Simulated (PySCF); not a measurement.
# Timings for C7H6: CAM-B3LYP and PBE0

C7H6 (SMILES C#CC=C1C=C1C) has 13 atoms, and is taken here as neutral and with spin multiplicity 1. An NMR calculation at the PBE0/pcSseg-1 level (149 basis functions) took 38 s in PySCF, on 1 thread of an AMD EPYC. Every run below took under five minutes.

Neighbour distances: C–C 1.22 to 1.47 Å, C–H 1.07 to 1.10 Å. TDDFT calculation with polarisability, run with PySCF 2.14.0 (with in-house routines). Settings: def2-SVPD (188 functions); density fitting; continuum solvent, chloroform. CAM-B3LYP (6 singlets) took 81 s on 1 thread of an AMD EPYC. Result: lowest singlet excitation 4.73 eV, HOMO–LUMO gap 7.70 eV.

The geometry is the same as above. NMR calculation, computed with PySCF 2.14.0 (with in-house routines). Settings: pcSseg-1 (149 functions); density fitting; continuum solvent, dichloromethane. PBE0 took 38 s on 1 thread of an AMD EPYC. Result: mean C shielding 89.0 ppm, mean H shielding 27.37 ppm, HOMO–LUMO gap 5.44 eV.

Each time is the wall time of a single run on a shared host, where other jobs can slow it. The results hold for the settings shown, and need not be converged.
